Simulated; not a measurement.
# How long does CCSD(T) take for Si3NH9O?

Si3NH9O (SMILES N[SiH](O)[SiH2][SiH3]) has 14 atoms, and is taken here as neutral and with spin multiplicity 1. A run at the CCSD(T)/def2-TZVPP level (314 basis functions) took 11 s, on one NVIDIA H100 GPU and 2 threads of an AMD EPYC 7R13 (Zen 3).

Neighbour distances include: Si–Si 2.34 Å, Si–O 1.65 Å, Si–N 1.71 Å, Si–H 1.49 Å. Single points, run with an electronic-structure code. Each one ran with one NVIDIA H100 GPU and 2 threads of an AMD EPYC 7R13 (Zen 3).

| Method | Basis | Energy (hartree) | Correlation energy (hartree) | HOMO–LUMO gap (eV) | Dipole (D) | Wall time | Notes |
| --- | --- | --- | --- | --- | --- | --- | --- |
| PBE-D4 | def2-TZVPP (314 functions) | −1003.43157 | – | 5.14 | 2.66 | 5.5 s | also forces |
| r²SCAN-D4 | def2-TZVPP (314 functions) | −1003.88491 | – | 5.70 | 2.66 | 6.0 s | also forces |
| B3LYP-D4 | def2-TZVPP (314 functions) | −1004.12200 | – | 6.76 | 2.62 | 5.5 s | also forces |
| PBE0-D4 | def2-TZVPP (314 functions) | −1003.52638 | – | 7.17 | – | 4.4 s |  |
| ωB97X-V | def2-TZVPP (314 functions) | −1003.85224 | – | 11.41 | – | 7.0 s |  |
| B2PLYP | def2-TZVPP (314 functions) | −1003.56948 | – | – | – | 5.5 s | 17 frozen orbitals |
| MP2 | def2-QZVPP (594 functions) | −1002.45256 | −0.89627 | – | – | 7.0 s | 17 frozen orbitals |
| CCSD(T) | def2-TZVPP (314 functions) | −1002.45297 | −0.93049 | – | – | 11 s | 17 frozen orbitals |

No ratio to PBE-D4/def2-TZVPP is drawn for the higher levels, because of different settings or a GPU on a shared host.

The CCSD(T)/def2-TZVPP run was launched with `dft run in.yaml --threads 2 --pin off --events-out ev --progress --plain --max-ram 32768MiB --backend cuda --devices 0, --max-vram 18GiB`.

Each time is the wall time of a single run on a shared host, where other jobs can slow it. Other jobs may have used the GPU too. The program was a development build of December 2026, and later builds may differ in speed. Unless noted, its times include a search for a lower state from other starts. The results hold for the settings shown, and need not be converged.
